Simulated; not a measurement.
# What PBE and CCSD(T) cost for CH3Mg

CH3Mg has 5 atoms, and is taken here with a charge of −1 and with spin multiplicity 1. A run at the CCSD(T)/def2-TZVPPD level (123 basis functions) finished in 9.0 s, on 2 threads of an Arm Neoverse V2. Every run below took under ten seconds.

Neighbour distances: Mg–C 1.98 Å, Mg–H 1.77 Å, C–H 1.10 Å. Single points, computed with an electronic-structure code. Settings: def2-TZVPPD (123 functions). Each run used 2 threads of an Arm Neoverse V2.
- PBE-D4: 1.0 s; energy −239.74838 hartree
- r²SCAN-D4: 1.9 s; energy −239.87270 hartree
- B3LYP-D4: 1.1 s; energy −239.96316 hartree
- PBE0-D4: 1.1 s; energy −239.76666 hartree, HOMO–LUMO gap 2.41 eV
- ωB97M-V: 4.4 s; energy −239.88274 hartree
- CCSD(T) (2 frozen orbitals): 9.0 s; energy −239.57880 hartree, correlation energy −0.45323 hartree

At the same numerical settings on the same kind of machine, r²SCAN-D4 took about 1.9 times as long as PBE-D4, ωB97M-V about 4.4 times and CCSD(T) about 9.0 times. The highest filled level lies above zero in at least one run, where the extra charge is then held only by the finite basis.

The CCSD(T) run was launched with `dft run in.yaml --threads 2 --pin off --events-out ev --progress --plain --max-ram 4352MiB`.

Each time is the wall time of a single run on a shared host, where other jobs can slow it. The program was a development build of December 2026, and later builds may differ in speed. Unless noted, its times include a search for a lower state from other starts. The results hold for the settings shown, and need not be converged.
